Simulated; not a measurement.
# What PBE and CCSD(T) cost for Si2H4F

Si2H4F (SMILES F[SiH+][SiH3]) has 7 atoms, and is taken here with a charge of +1 and with spin multiplicity 1. A run at the CCSD(T)/def2-TZVPP level (171 basis functions) finished in 19 s, on 2 threads of an Intel Xeon.

Neighbour distances: Si–Si 2.37 Å, Si–F 1.55 Å, Si–H 1.48 Å. Single points, computed with an electronic-structure code. Settings: def2-TZVPP (171 functions). Hardware for each run: 2 threads of an Intel Xeon.

| Method | Energy (hartree) | Correlation energy (hartree) | HOMO–LUMO gap (eV) | Wall time | Notes |
| --- | --- | --- | --- | --- | --- |
| PBE-D4 | −680.62425 | – | – | 1.8 s |  |
| r²SCAN-D4 | −680.92368 | – | – | 3.2 s |  |
| B3LYP-D4 | −681.07514 | – | – | 2.6 s |  |
| PBE0-D4 | −680.68046 | – | 5.97 | 2.4 s |  |
| ωB97M-V | −680.94579 | – | – | 6.5 s |  |
| CCSD(T) | −679.97688 | −0.51990 | – | 19 s | 11 frozen orbitals |

On like hardware and at like settings, r²SCAN-D4 took about 1.7 times as long as PBE-D4, ωB97M-V about 3.6 times and CCSD(T) about 10 times.

The CCSD(T) run was launched with `dft run in.yaml --threads 2 --pin off --events-out ev --progress --plain --max-ram 4352MiB`.

Times are wall-clock times, each measured once on a host shared with other jobs, which makes it rough. The program was a development build of December 2026, and later builds may differ in speed. Unless noted, its times include a search for a lower state from other starts. Results belong to these settings; their convergence is not shown here.
